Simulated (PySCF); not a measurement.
# CClF3: results and run times by method

The system is CClF3 in a periodic box. A run at the G₀W₀@PBE0 level (5 atoms, 1×1×1 k mesh) took 38 s in PySCF, on 2 threads of an Intel Xeon at 2.5 GHz (Skylake/Cascade Lake), building on an earlier run. Every run below took under a minute.

Cell: 5 atoms, edges of 12.000 Å, angles of 90°. Single points, run with PySCF 2.14.0. Settings: Gaussian basis def2-svp (all-electron); a 1×1×1 k mesh; no spin polarisation; integrals read from an earlier run. Each one ran with 2 threads of an Intel Xeon at 2.5 GHz (Skylake/Cascade Lake).

| Method | Gap (eV) | Correlation energy (eV/atom) | Wall time | Notes |
| --- | --- | --- | --- | --- |
| RPA@PBE | – | −6.455 | 50 s | 9 frozen bands; time includes a second solve with a finite-size correction |
| G₀W₀@PBE0 | 16.37 | – | 38 s | 9 frozen bands |

No cost ratio is given, because of a start from an earlier run. The 16.37 eV of G₀W₀@PBE0 is a quasiparticle gap; its starting point has 10.80 eV.

The G₀W₀@PBE0 run was launched with `OMP_NUM_THREADS=2 python -u run.py > log`.

Each time is the wall time of a single run on a host shared with other jobs, which makes it rough. Gaps lie between the cell's highest filled and lowest empty level on the k mesh. The results hold for the settings shown, and need not be converged.
